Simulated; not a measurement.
# C2H6AlClO at 12 levels of theory: results, times and hardware

C2H6AlClO (SMILES C[O][Al]([CH3])[Cl]) has 11 atoms, and is taken here as neutral and with spin multiplicity 1. A run at the CCSD(T)/def2-TZVPP level (261 basis functions) needed 4.2 min, on 4 threads of an Arm Neoverse N1. Every run below took under five minutes.

Neighbour distances include: Al–Cl 2.11 Å, Al–O 1.68 Å, Al–C 1.93 Å, C–O 1.40 Å. Single points, computed with an electronic-structure code. Each run used 4 threads of an Arm Neoverse N1.

| Method | Basis | Energy (hartree) | Correlation energy (hartree) | HOMO–LUMO gap (eV) | Dipole (D) | Wall time | Notes |
| --- | --- | --- | --- | --- | --- | --- | --- |
| LDA | def2-TZVPP (261 functions) | −854.05028 | – | 5.68 | – | 2.0 s |  |
| BLYP-D4 | def2-TZVPP (261 functions) | −857.84936 | – | 5.72 | – | 3.6 s |  |
| B97M-V | def2-TZVPP (261 functions) | −857.69451 | – | 6.32 | – | 17 s |  |
| r²SCAN-D4 | def2-TZVPP (261 functions) | −857.75105 | – | 6.50 | 1.11 | 8.0 s | also forces |
| HSE06-D4 | def2-TZVPP (261 functions) | −857.42872 | – | 7.32 | – | 5.5 s |  |
| PBE0-D4 | def2-TZVPP (261 functions) | −857.45133 | – | 8.10 | – | 5.5 s |  |
| r²SCAN0-D4 | def2-TZVPP (261 functions) | −857.72618 | – | 8.56 | – | 9.0 s |  |
| PBE-QIDH | def2-TZVPP (261 functions) | −857.25593 | – | – | – | 9.0 s | 13 frozen orbitals |
| MP2 | def2-QZVPP (491 functions) | −856.67737 | −0.91907 | – | – | 33 s | 13 frozen orbitals |
| RPA@PBE | def2-TZVPP (261 functions) | −857.07885 | −1.40355 | – | – | 12 s | 13 frozen orbitals |
| CCSD(T) | def2-TZVPP (261 functions) | −856.66437 | −0.93358 | – | – | 4.2 min | 13 frozen orbitals |
| CCSDT | STO-3G (39 functions) | −846.12554 | −0.22150 | – | – | 2.8 s | 13 frozen orbitals |

On like hardware and at like settings, PBE-QIDH/def2-TZVPP took about 4.4 times as long as LDA/def2-TZVPP, RPA@PBE/def2-TZVPP about 5.6 times and CCSD(T)/def2-TZVPP about 120 times. No ratio to LDA/def2-TZVPP is drawn for r²SCAN-D4/def2-TZVPP, MP2/def2-QZVPP or CCSDT/STO-3G, since the runs differ in settings.

The CCSD(T)/def2-TZVPP run was launched with `dft run in.yaml --threads 4 --pin off --events-out ev --progress --plain --max-ram 10444MiB`.

Each time is the wall time of a single run on a host shared with other jobs, which makes it rough. The times of the program are those of a development build of December 2026. Unless noted, its times include a search for a lower state from other starts. Results belong to these settings; their convergence is not shown here.
